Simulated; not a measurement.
# Timings for NaSiHSO: r²SCAN, CCSD(T) and more

NaSiHSO (SMILES O[Si]1=[S+][Na-]1) has 5 atoms, and is taken here as neutral and with spin multiplicity 1. A run at the CCSD(T)/def2-TZVPP level (161 basis functions) needed 80 s, on 1 thread of an Intel Xeon at 2.5 GHz (Skylake/Cascade Lake).

Neighbour distances include: Si–S 2.06 Å, Na–S 2.52 Å, Na–Si 2.73 Å, Si–O 1.63 Å. Single points, run with an electronic-structure code. Each run used 1 thread of an Intel Xeon at 2.5 GHz (Skylake/Cascade Lake).
- r²SCAN-D4 (def2-SVP, 70 functions; no search from other starts): 4.2 s; energy −925.44212 hartree
- HF (STO-3G, 33 functions): 0.54 s; energy −913.03979 hartree

No ratio is drawn from the two times, since the runs differ in settings.

Another geometry was used too. Neighbour distances include: Si–S 2.08 Å, Na–S 2.57 Å, Na–Si 2.84 Å, Si–O 1.69 Å. Single point, run with an electronic-structure code. Settings: def2-TZVPP (161 functions). CCSD(T) (12 frozen orbitals) took 80 s on 1 thread of an Intel Xeon at 2.5 GHz (Skylake/Cascade Lake). Result: energy −924.66147 hartree, correlation energy −0.74748 hartree.

The CCSD(T)/def2-TZVPP run was launched with `dft run input.yaml --threads 1 --pin off --max-ram 2610MiB --events-out events.jsonl --progress --plain --runs-dir runs`.

Times are wall-clock times, each measured once on a host shared with other jobs, which makes it rough. The times of the program are those of a development build of December 2026. Unless noted, its times include a search for a lower state from other starts. The results hold for the settings shown, and need not be converged.
